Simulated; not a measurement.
# CH8N3NbO at 11 levels of theory: results, times and hardware

CH8N3NbO (SMILES C[O][Nb](=[NH])([NH2])[NH2]) has 14 atoms, and is taken here as neutral and with spin multiplicity 1. A run at the CCSD(T)/def2-SVP level (141 basis functions) needed 38 s, on 4 threads of an AMD EPYC 7R43 (Zen 3).

Neighbour distances include: Nb–O 1.89 Å, Nb–N 1.75 to 1.99 Å, C–O 1.39 Å, N–H 1.01 Å. Single points, computed with an electronic-structure code. Settings: core potential. Each run used 4 threads of an AMD EPYC 7R43 (Zen 3).

| Method | Basis | Energy (hartree) | Correlation energy (hartree) | HOMO–LUMO gap (eV) | Dipole (D) | Wall time | Notes |
| --- | --- | --- | --- | --- | --- | --- | --- |
| LDA | def2-TZVPP (323 functions) | −337.28307 | – | 4.49 | – | 2.1 s |  |
| BLYP-D4 | def2-TZVPP (323 functions) | −339.58162 | – | 4.47 | – | 3.5 s |  |
| B97M-V | def2-TZVPP (323 functions) | −339.61292 | – | 5.04 | – | 13 s |  |
| r²SCAN-D4 | def2-TZVPP (323 functions) | −339.54212 | – | 4.94 | 0.78 | 6.5 s | also forces |
| CAM-B3LYP-D4 | def2-TZVPP (323 functions) | −339.49894 | – | 8.92 | – | 6.5 s |  |
| HSE06-D4 | def2-TZVPP (323 functions) | −339.30995 | – | 5.93 | – | 5.5 s |  |
| PBE0-D4 | def2-TZVPP (323 functions) | −339.32563 | – | 6.71 | – | 5.5 s |  |
| B2PLYP | def2-TZVPP (323 functions) | −339.36146 | – | – | – | 10 s | 5 frozen orbitals |
| MP2 | def2-TZVPP (323 functions) | −338.88914 | −1.54002 | – | – | 7.5 s | 5 frozen orbitals |
| RPA@PBE | def2-TZVPP (323 functions) | −339.59893 | −2.34056 | – | – | 22 s | 5 frozen orbitals |
| CCSD(T) | def2-SVP (141 functions) | −338.24611 | −1.25406 | – | – | 38 s | 5 frozen orbitals |

On like hardware and at like settings, B2PLYP/def2-TZVPP took about 4.7 times as long as LDA/def2-TZVPP, MP2/def2-TZVPP about 3.6 times and RPA@PBE/def2-TZVPP about 10 times. No ratio to LDA/def2-TZVPP is drawn for r²SCAN-D4/def2-TZVPP or CCSD(T)/def2-SVP, since the runs differ in settings.

The CCSD(T)/def2-SVP run was launched with `dft run in.yaml --threads 4 --pin off --events-out ev --progress --plain --max-ram 11315MiB`.

Each time is the wall time of a single run on a host shared with other jobs, which makes it rough. The program was a development build of December 2026, and later builds may differ in speed. Unless noted, its times include a search for a lower state from other starts. The results hold for the settings shown, and need not be converged.
